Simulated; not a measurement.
Timings for InGaGeH3Cl: HF and r²SCAN

InGaGeH3Cl has 7 atoms, and is taken here as neutral and with spin multiplicity 1. A run at the r²SCAN-D4/def2-SVP level (123 basis functions) finished in 2.2 s, on 2 threads of an Intel Xeon Platinum 8488C (Sapphire Rapids). Every run below took under ten seconds.

Neighbour distances: In–Ge 3.16 Å, In–Ga 3.19 Å, Ga–Cl 2.15 Å, Ge–H 1.73 Å. No bond of normal length joins InGaGeHCl, H and H, which come within 1.89 Å. Single points, computed with an electronic-structure code. Each run used 2 threads of an Intel Xeon Platinum 8488C (Sapphire Rapids).

Method     Basis                     Energy (hartree)  HOMO–LUMO gap (eV)  Wall time  Notes
r²SCAN-D4  def2-SVP (123 functions)  −4653.40835       3.02                2.2 s      no search from other starts; core potential
HF         STO-3G (75 functions)     −10091.68856      –                   4.2 s

No ratio is drawn from the two times, since the runs differ in settings.

The r²SCAN-D4/def2-SVP run was launched with:
    dft run input.yaml --threads 2 --pin off --max-ram 4350MiB --events-out events.jsonl --progress --plain --runs-dir runs

Each time is the wall time of a single run on a host shared with other jobs, which makes it rough. The times of the program are those of a development build of December 2026. Unless noted, its times include a search for a lower state from other starts. Results belong to these settings; their convergence is not shown here.
